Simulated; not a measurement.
# B2N2H4F4: results and run times by method

B2N2H4F4 (SMILES [NH2+]=[B-](F)[NH2+][B-](F)(F)F) has 12 atoms, and is taken here as neutral and with spin multiplicity 1. A run at the CCSD(T)/def2-SVP level (132 basis functions) finished in 61 s, on 2 threads of an Arm Neoverse V1.

Neighbour distances: B–F 1.33 to 1.38 Å, B–N 1.38 to 1.67 Å, N–H 1.01 to 1.02 Å. Single points, run with an electronic-structure code. Hardware for each run: 2 threads of an Arm Neoverse V1.

| Method | Basis | Energy (hartree) | Correlation energy (hartree) | Wall time | Notes |
| --- | --- | --- | --- | --- | --- |
| MP2 | def2-TZVPP (304 functions) | −560.59062 | −1.62086 | 13 s | 8 frozen orbitals |
| CCSD(T) | def2-SVP (132 functions) | −559.59178 | −1.30527 | 61 s | 8 frozen orbitals |

No ratio is drawn from the two times, since the runs differ in settings.

Another geometry was used too. Neighbour distances: B–F 1.31 to 1.36 Å, B–N 1.38 to 1.72 Å, N–H 1.00 to 1.02 Å. Single point, computed with an electronic-structure code. Settings: def2-SVP (132 functions); no search from other starts. r²SCAN-D4 took 2.8 s on 2 threads of an Arm Neoverse V1. Result: energy −560.64402 hartree, HOMO–LUMO gap 7.95 eV.

The CCSD(T)/def2-SVP run was launched with `dft run input.yaml --threads 2 --pin off --max-ram 6090MiB --events-out events.jsonl --progress --plain --runs-dir runs`.

Each time is the wall time of a single run on a host shared with other jobs, which makes it rough. The times of the program are those of a development build of December 2026. Unless noted, its times include a search for a lower state from other starts. The results hold for the settings shown, and need not be converged.
